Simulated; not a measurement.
# What PBE and PBEsol0 cost for MgTi3

The system is a crystal of composition MgTi3. A run at the PBEsol0 level (4 atoms, 5×5×5 k mesh) finished in 63 s, on 2 threads of an Intel Xeon Platinum 8488C (Sapphire Rapids). Every run below took under five minutes.

Starting cell: 4 atoms, space group I4/mmm, edges of 5.347 Å, angles of 135.6°, 135.6° and 64.7°, 18.48 Å³ per atom. Relaxation of cell and atoms, run with an electronic-structure code. Settings: plane waves to 420 eV with PAW; a 16×16×16 k mesh; no spin polarisation. PBE took 4.1 min on 1 thread of an Arm Neoverse V1. Result: relaxed volume 18.01 Å³/atom, no gap.

Another cell: 4 atoms, space group I4/mmm, edges of 4.995 Å, angles of 132.6°, 132.6° and 69.2°, 16.55 Å³ per atom. Single point with forces, stress and field gradients, run with an electronic-structure code. Settings: plane waves to 420 eV with PAW; a 5×5×5 k mesh; no spin polarisation. PBEsol0 took 63 s on 2 threads of an Intel Xeon Platinum 8488C (Sapphire Rapids). Result: no gap, pressure 5.2 GPa.

The PBEsol0 run was launched with `dft run input.yaml --threads 2 --pin off --max-ram 5632MiB --backend cpu --events-out ev --progress --plain --runs-dir out`.

Times are wall-clock times, each measured once on a shared host, where other jobs can slow it. The times of the program are those of a development build of December 2026. The results hold for the settings shown, and need not be converged.
